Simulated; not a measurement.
# How long does r²SCAN take for C2H3SbSi?

C2H3SbSi (SMILES [SiH2]=C[C]#[Sb]) has 7 atoms, and is taken here as neutral and with spin multiplicity 1. A run at the r²SCAN-D4/def2-SVP level (87 basis functions) finished in 2.8 s, on 1 thread of an Intel Xeon Platinum 8259CL (Cascade Lake). Every run below took under ten seconds.

Neighbour distances include: C–Sb 1.89 Å, Si–C 1.79 Å, C–C 1.36 Å, Si–H 1.45 Å. Single points, run with an electronic-structure code. Each one ran with 1 thread of an Intel Xeon Platinum 8259CL (Cascade Lake).
- r²SCAN-D4 (def2-SVP, 87 functions; no search from other starts; core potential): 2.8 s; energy −607.51118 hartree, HOMO–LUMO gap 1.70 eV
- HF (STO-3G, 49 functions): 1.1 s; energy −6613.33076 hartree

No ratio is drawn from the two times, since the runs differ in settings.

The r²SCAN-D4/def2-SVP run was launched with `dft run input.yaml --threads 1 --pin off --max-ram 2610MiB --events-out events.jsonl --progress --plain --runs-dir runs`.

Each time is the wall time of a single run on a shared host, where other jobs can slow it. The program was a development build of December 2026, and later builds may differ in speed. Unless noted, its times include a search for a lower state from other starts. Results belong to these settings; their convergence is not shown here.
